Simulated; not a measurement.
# Timings for B2NH4: PBE, CCSD(T) and more

B2NH4 has 7 atoms, and is taken here as neutral and with spin multiplicity 2. A run at the CCSD(T)/def2-TZVPP level (149 basis functions) finished in 32 s, on 2 threads of an AMD EPYC 7B13 (Zen 3). Every run below took under a minute.

Neighbour distances: B–N 1.40 to 1.42 Å, N–H 1.02 Å, B–H 1.19 to 1.20 Å. Single points, computed with an electronic-structure code. Settings: def2-TZVPP (149 functions); unrestricted. Each run used 2 threads of an AMD EPYC 7B13 (Zen 3).

| Method | Energy (hartree) | Correlation energy (hartree) | Wall time | Notes |
| --- | --- | --- | --- | --- |
| PBE-D4 | −106.70465 | – | 1.8 s |  |
| r²SCAN-D4 | −106.79751 | – | 2.7 s |  |
| B3LYP-D4 | −106.88633 | – | 2.0 s |  |
| PBE0-D4 | −106.72549 | – | 2.0 s |  |
| ωB97M-V | −106.80654 | – | 5.5 s |  |
| CCSD(T) | −106.61355 | −0.43031 | 32 s | 3 frozen orbitals |

No ratio to PBE-D4 is drawn for the higher levels, because of different settings or searches for a lower state.

Another geometry was used too. Neighbour distances: B–N 1.41 to 1.42 Å, N–H 1.02 Å, B–H 1.21 Å. Single points, run with an electronic-structure code. Settings: def2-TZVP (117 functions); unrestricted. Hardware for each run: 1 thread of an Arm Neoverse V1.

| Method | Energy (hartree) | Correlation energy (hartree) | Wall time | Notes |
| --- | --- | --- | --- | --- |
| PBE | −106.70075 | – | 3.6 s |  |
| HF | −106.18189 | – | 1.1 s |  |
| MP2 | −106.55664 | −0.37475 | 2.0 s | 3 frozen orbitals |

No ratio to PBE is drawn for MP2, because of searches for a lower state.

The CCSD(T)/def2-TZVPP run was launched with `dft run in.yaml --threads 2 --pin off --events-out ev --progress --plain --max-ram 4352MiB`.

Times are wall-clock times, each measured once on a host shared with other jobs, which makes it rough. The times of the program are those of a development build of December 2026. Unless noted, its times include a search for a lower state from other starts. The results hold for the settings shown, and need not be converged.
